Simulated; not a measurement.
What PBE and PBE0 cost for Ga2P3

Ga2P3 has 5 atoms, and is taken here with a charge of +1 and with spin multiplicity 3, which need not be its ground state. A run at the PBE0-D4/def2-TZVP level (207 basis functions) needed 24 s, on 4 threads of an Arm Neoverse N1. Every run below took under a minute.

Neighbour distances: Ga–P 2.55 Å, P–P 2.19 to 2.36 Å. Single points, run with an electronic-structure code. Settings: def2-TZVP (207 functions); unrestricted; no search from other starts. Hardware for each run: 4 threads of an Arm Neoverse N1.

Method     Energy (hartree)  Wall time  Notes
PBE-D4     −4872.55824       19 s       started from an earlier run
r²SCAN-D4  −4873.48081       25 s       started from an earlier run
PBE0-D4    −4872.70071       24 s

No ratio to PBE-D4 is drawn for r²SCAN-D4 or PBE0-D4, because of different settings or a start from an earlier run.

The PBE0-D4 run was launched with:
    dft run in.yaml --threads 4 --pin off --events-out ev --progress --plain --max-ram 4787MiB

Each time is the wall time of a single run on a shared host, where other jobs can slow it. The times of the program are those of a development build of December 2026. The results hold for the settings shown, and need not be converged.
